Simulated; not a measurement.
# What r²SCAN and CCSD(T) cost for C4H7ClO

C4H7ClO (SMILES CC1OCC1Cl) has 13 atoms, and is taken here as neutral and with spin multiplicity 1. A run at the CCSD(T)/def2-SVP level (123 basis functions) finished in 9.3 s, on 2 threads of an AMD EPYC 9R45 (Zen 5).

Neighbour distances: C–Cl 1.79 Å, C–O 1.44 to 1.45 Å, C–C 1.51 to 1.54 Å, C–H 1.11 to 1.12 Å. Single points, run with an electronic-structure code. Hardware for each run: 2 threads of an AMD EPYC 9R45 (Zen 5).

| Method | Basis | Energy (hartree) | Correlation energy (hartree) | Wall time | Notes |
| --- | --- | --- | --- | --- | --- |
| MP2 | def2-TZVPP (295 functions) | −691.07085 | −1.10090 | 4.5 s | 10 frozen orbitals |
| CCSD(T) | def2-SVP (123 functions) | −690.50792 | −0.96041 | 9.3 s | 10 frozen orbitals |

No cost ratio is given, since the runs differ in settings.

Another geometry was used too. Neighbour distances: C–Cl 1.77 Å, C–O 1.43 to 1.44 Å, C–C 1.52 to 1.54 Å, C–H 1.09 to 1.10 Å. Single point, run with an electronic-structure code. Settings: def2-SVP (123 functions); no search from other starts. r²SCAN-D4 took 1.8 s on 2 threads of an Intel Xeon at 2.7 GHz. Result: energy −691.54460 hartree.

The CCSD(T)/def2-SVP run was launched with `dft run input.yaml --threads 2 --pin off --max-ram 5220MiB --events-out events.jsonl --progress --plain --runs-dir runs`.

Times are wall-clock times, each measured once on a host shared with other jobs, which makes it rough. The program was a development build of December 2026, and later builds may differ in speed. Unless noted, its times include a search for a lower state from other starts. The results hold for the settings shown, and need not be converged.
